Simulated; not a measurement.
# The cost of calculations on C2H3FNSi

C2H3FNSi (SMILES C[Si](F)C#N) has 8 atoms, and is taken here as neutral and with spin multiplicity 4, which need not be its ground state. A run at the PBE0/STO-3G level (32 basis functions) needed 2.1 s, on 4 threads of an Intel Xeon at 2.8 GHz.

Neighbour distances: Si–F 1.60 Å, Si–C 1.85 Å, C–N 1.15 Å, C–H 1.09 Å. Single points, run with an electronic-structure code. Hardware for each run: 4 threads of an Intel Xeon at 2.8 GHz.

| Method | Basis | Energy (hartree) | Dipole (D) | Wall time | Notes |
| --- | --- | --- | --- | --- | --- |
| B3LYP5 | 6-31G (55 functions) | −521.60915 | – | 2.7 s | restricted open-shell |
| PBE0 | STO-3G (32 functions) | −514.99431 | 2.96 | 2.1 s | unrestricted; also forces |

No cost ratio is given, since the runs differ in settings.

The PBE0/STO-3G run was launched with `dft run in.yaml --threads 4 --pin off --events-out ev --progress --plain --max-ram 10444MiB`.

Each time is the wall time of a single run on a shared host, where other jobs can slow it. The times of the program are those of a development build of December 2026. Unless noted, its times include a search for a lower state from other starts. Results belong to these settings; their convergence is not shown here.
